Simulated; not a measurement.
# Cu2SnF4: results and run times by method

The system is a crystal of composition Cu2SnF4. A run at the r²SCAN level (7 atoms, 6×6×10 k mesh) finished in 42 s, on 1 thread of an Intel Xeon 6975P-C (Granite Rapids). Every run below took under five minutes.

Cell: 7 atoms, space group P4mm, edges of 5.927, 5.927 and 4.064 Å, angles of 90°, 20.39 Å³ per atom. Single points with forces and stress, computed with an electronic-structure code. Settings: a 6×6×10 k mesh; no spin polarisation. Hardware for each run: 1 thread of an Intel Xeon 6975P-C (Granite Rapids).

| Method | Basis | Gap (eV) | Pressure (GPa) | Largest force (eV/Å) | Wall time | Notes |
| --- | --- | --- | --- | --- | --- | --- |
| PBE | PAW, 420 eV | 0.50 | 0.0 | 0.003 | 2.2 min | also bands on a path, DOS, Bader charges, populations and fields on a grid |
| r²SCAN | PAW, 500 eV | 0.68 | −2.7 | 0.599 | 42 s |  |

No cost ratio is given, since the runs differ in settings.

The r²SCAN run was launched with `dft run input.yaml --threads 1 --pin off --max-ram 2560MiB --backend cpu --events-out ev --progress --plain --runs-dir out`.

Each time is the wall time of a single run on a shared host, where other jobs can slow it. The program was a development build of December 2026, and later builds may differ in speed. Gaps are read on the k mesh, which can miss the band edges. Results belong to these settings; their convergence is not shown here.
